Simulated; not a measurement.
SiNH4Se: results and run times by method

SiNH4Se has 7 atoms, and is taken here with a charge of +1 and with spin multiplicity 1. A run at the CCSD(T)/def2-TZVPP level (177 basis functions) finished in 29 s, on 2 threads of an Intel Xeon Platinum 8488C (Sapphire Rapids).

Neighbour distances include: Si–Se 2.18 Å, Si–N 1.65 Å, Se–H 1.48 Å, Si–H 1.47 Å. Single points, computed with an electronic-structure code. Settings: def2-TZVPP (177 functions). Each one ran with 2 threads of an Intel Xeon Platinum 8488C (Sapphire Rapids).

Method     Energy (hartree)  Correlation energy (hartree)  HOMO–LUMO gap (eV)  Wall time  Notes
PBE-D4     −2747.44253       –                             –                   1.3 s
r²SCAN-D4  −2747.94821       –                             –                   2.2 s
B3LYP-D4   −2748.08221       –                             –                   2.0 s
PBE0-D4    −2747.54859       –                             6.05                2.0 s
ωB97M-V    −2747.83361       –                             –                   5.5 s
CCSD(T)    −2746.02723       −0.63451                      –                   29 s       15 frozen orbitals

On like hardware and at like settings, r²SCAN-D4 took about 1.7 times as long as PBE-D4, ωB97M-V about 4.2 times and CCSD(T) about 22 times.

The CCSD(T) run was launched with:
    dft run in.yaml --threads 2 --pin off --events-out ev --progress --plain --max-ram 4352MiB

Each time is the wall time of a single run on a host shared with other jobs, which makes it rough. The times of the program are those of a development build of December 2026. Unless noted, its times include a search for a lower state from other starts. Results belong to these settings; their convergence is not shown here.
